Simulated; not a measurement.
What LDA and CCSD(T) cost for CH5FSSn

CH5FSSn (SMILES F[CH2][SnH2][SH]) has 9 atoms, and is taken here as neutral and with spin multiplicity 1. A run at the CCSD(T)/def2-TZVPP level (224 basis functions) took 2.1 min, on 4 threads of an Arm Neoverse V2. Every run below took under five minutes.

Neighbour distances include: Sn–S 2.40 Å, Sn–C 2.17 Å, C–F 1.39 Å, Sn–H 1.71 Å. Single points, run with an electronic-structure code. Settings: core potential. Each one ran with 4 threads of an Arm Neoverse V2.

Method     Basis                       Energy (hartree)  Correlation energy (hartree)  HOMO–LUMO gap (eV)  Dipole (D)  Wall time  Notes
LDA        def2-TZVPP (224 functions)  −750.77501        –                             4.51                –           1.0 s
BLYP-D4    def2-TZVPP (224 functions)  −753.43813        –                             4.56                –           1.8 s
B97M-V     def2-TZVPP (224 functions)  −753.38184        –                             5.30                –           7.5 s
r²SCAN-D4  def2-TZVPP (224 functions)  −753.50346        –                             5.24                2.09        4.1 s      also forces
HSE06-D4   def2-TZVPP (224 functions)  −753.22612        –                             5.96                –           2.7 s
LC-ωPBE    def2-TZVPP (224 functions)  −753.36174        –                             11.46               –           2.1 s
PBE0-D4    def2-TZVPP (224 functions)  −753.24222        –                             6.72                –           2.4 s
B2PLYP     def2-TZVPP (224 functions)  −753.08408        –                             –                   –           4.5 s      11 frozen orbitals
MP2        def2-QZVPP (416 functions)  −752.38103        −1.19649                      –                   –           14 s       11 frozen orbitals
RPA@PBE    def2-TZVPP (224 functions)  −752.56567        −1.46022                      –                   –           4.5 s      11 frozen orbitals
CCSD(T)    def2-TZVPP (224 functions)  −752.16353        −0.99853                      –                   –           2.1 min    11 frozen orbitals

With matching settings and hardware, B2PLYP/def2-TZVPP took about 4.5 times as long as LDA/def2-TZVPP, RPA@PBE/def2-TZVPP about 4.5 times and CCSD(T)/def2-TZVPP about 130 times. No ratio to LDA/def2-TZVPP is drawn for r²SCAN-D4/def2-TZVPP or MP2/def2-QZVPP, since the runs differ in settings.

The CCSD(T)/def2-TZVPP run was launched with:
    dft run in.yaml --threads 4 --pin off --events-out ev --progress --plain --max-ram 10444MiB

Each time is the wall time of a single run on a host shared with other jobs, which makes it rough. The program was a development build of December 2026, and later builds may differ in speed. Unless noted, its times include a search for a lower state from other starts. The results hold for the settings shown, and need not be converged.
